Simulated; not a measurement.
# Y2Cl3 at 3 levels of theory: results, times and hardware

The system is a crystal of composition Y2Cl3. A relaxation of cell and atoms at the r²SCAN level (10 atoms, 8×8×4 k mesh) needed 12 min, on 1 thread of an Arm Neoverse V2.

Starting cell: 10 atoms, space group C2/m, edges of 7.872, 7.872 and 10.181 Å, angles of 117.5°, 117.5° and 28.3°, 26.32 Å³ per atom. Relaxations of cell and atoms, computed with an electronic-structure code. Settings: no spin polarisation.
- PBE (plane waves to 420 eV with PAW; 8×8×4 mesh): 2.8 min on 4 threads of an Arm Neoverse V2; relaxed volume 27.69 Å³/atom, gap 0.79 eV
- PBEsol (plane waves to 420 eV with PAW; 6×6×2 mesh): 49 s on 4 threads of an Intel Xeon at 2.7 GHz; relaxed volume 25.31 Å³/atom, gap 0.65 eV
- r²SCAN (plane waves to 500 eV with PAW; 8×8×4 mesh): 12 min on 1 thread of an Arm Neoverse V2; relaxed volume 26.34 Å³/atom, gap 0.91 eV

No ratio to PBE is drawn for r²SCAN, since the runs differ in hardware and settings.

The r²SCAN run was launched with `dft run input.yaml --threads 1 --pin off --max-ram 3072MiB --backend cpu --events-out ev --progress --plain --runs-dir out`.

Times are wall-clock times, each measured once on a shared host, where other jobs can slow it. The program was a development build of December 2026, and later builds may differ in speed. Gaps are read on the k mesh, which can miss the band edges. Results belong to these settings; their convergence is not shown here.
